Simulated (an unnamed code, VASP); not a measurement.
# How long does r²SCAN take for Ga2BiAs3?

The system is a crystal of composition Ga2BiAs3. A relaxation of cell and atoms at the r²SCAN+rVV10 level (6 atoms, 4×4×6 k mesh) finished in 63 min in VASP, with 1 MPI rank on an AMD EPYC (Zen 5).

Starting cell: 6 atoms, space group Cmmm, edges of 6.740, 6.740 and 4.165 Å, angles of 90°, 90° and 48.9°, 23.77 Å³ per atom. Relaxation of cell and atoms, computed with VASP 6.6.1. Settings: plane waves to 550 eV with PAW (As, Bi_d, Ga_d); a 4×4×6 k mesh; no spin polarisation. r²SCAN+rVV10 took 63 min with 1 MPI rank on an AMD EPYC (Zen 5). Result: relaxed volume 23.89 Å³/atom, no gap.

The time of r²SCAN+rVV10 includes a first relaxation with PBE, which took 13 min.

Starting cell: 6 atoms, space group C2/m, edges of 6.810, 6.810 and 4.156 Å, angles of 91.1°, 91.1° and 47°, 23.49 Å³ per atom. Relaxation of cell and atoms, run with the unnamed code. Further output: fields on a grid. Settings: plane waves to 420 eV with PAW; a 4×4×6 k mesh; no spin polarisation; PBEsol. Result: relaxed volume 23.77 Å³/atom, no gap.

Each step of the r²SCAN+rVV10 run was launched with `mpirun -np 1 vasp_std > vasp.out`.

Each time is the wall time of a single run on a host shared with other jobs, which makes it rough. The unnamed code was a development build of December 2026. The results hold for the settings shown, and need not be converged.
